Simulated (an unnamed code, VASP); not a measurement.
The cost of calculations on Sr3Tl3

The system is a slab of composition Sr3Tl3. A relaxation of the atoms at the r²SCAN level (6 atoms, 9×9×1 k mesh) took 3.6 min in the unnamed code, on 1 thread of an Intel Xeon Platinum 8488C (Sapphire Rapids).

Cell: 6 atoms, edges of 4.021, 5.687 and 20.687 Å, angles of 90°. Single point with forces and stress, run with VASP 6.6.1. Settings: plane waves to 400 eV with PAW (Sr_sv, Tl_d); a 9×6×1 k mesh; no spin polarisation; PBEsol. Result: no gap, largest force 0.078 eV/Å.

Another structure of this composition, at the start: 6 atoms, edges of 4.067, 4.067 and 25.168 Å, angles of 90°. Relaxation of the atoms, computed with the unnamed code. Further output: fields on a grid. Settings: plane waves to 500 eV with PAW; a 9×9×1 k mesh; no spin polarisation. r²SCAN took 3.6 min on 1 thread of an Intel Xeon Platinum 8488C (Sapphire Rapids). Result: no gap.

The r²SCAN run was launched with:
    dft run input.yaml --threads 1 --pin off --max-ram 3072MiB --backend cpu --events-out ev --progress --plain --runs-dir out

Times are wall-clock times, each measured once on a host shared with other jobs, which makes it rough. The times of the unnamed code are those of a development build of December 2026. Results belong to these settings; their convergence is not shown here.
